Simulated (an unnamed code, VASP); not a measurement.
# What PBE and HSE06 cost for HgTe

The system is a crystal of composition HgTe. A run at the HSE06 level (4 atoms, 2×2×2 k mesh) finished in 12 min in VASP, with 1 MPI rank on an AMD EPYC (Zen 5).

Cell: 4 atoms, space group P6_3/mmc, edges of 4.820, 4.820 and 7.196 Å, angles of 90°, 90° and 120°, 36.19 Å³ per atom. Single points with forces and stress, run with VASP 6.6.1. Settings: no spin polarisation.
- PBE (plane waves to 520 eV with PAW (Hg, Te); 6×6×4 mesh): 47 s with 1 MPI rank on an Intel Xeon 6975P-C (Granite Rapids); no gap, pressure 1.3 GPa
- r²SCAN (plane waves to 520 eV with PAW (Hg, Te); 6×6×4 mesh): 91 s with 1 MPI rank on an Intel Xeon 6975P-C (Granite Rapids); no gap, pressure 0.1 GPa
- HSE06 (plane waves to 400 eV with PAW (Hg, Te); 2×2×2 mesh): 12 min with 1 MPI rank on an AMD EPYC (Zen 5); gap 0.23 eV, pressure 2.9 GPa

No ratio to PBE is drawn for r²SCAN or HSE06, because of different hardware or settings or possibly different loads on the hosts. The times of r²SCAN and HSE06 include a first step with PBE, which took 18 s and 8.7 s. A busy host probably lengthened the run of PBE.

Starting cell: 4 atoms, space group P6_3/mmc, edges of 4.151, 4.151 and 7.339 Å, angles of 90°, 90° and 120°, 27.38 Å³ per atom. Relaxation of cell and atoms, computed with the unnamed code. Further output: fields on a grid. Settings: plane waves to 500 eV with PAW; a 6×6×4 k mesh; no spin polarisation; r²SCAN+rVV10. Result: relaxed volume 28.05 Å³/atom, no gap.

Each step of the HSE06 run was launched with `mpirun -np 1 vasp_std > vasp.out`.

Each time is the wall time of a single run on a shared host, where other jobs can slow it. Gaps are read on the k mesh, which can miss the band edges. The 2×2×2 mesh is coarse, and a denser one would cost more. Results belong to these settings; their convergence is not shown here.
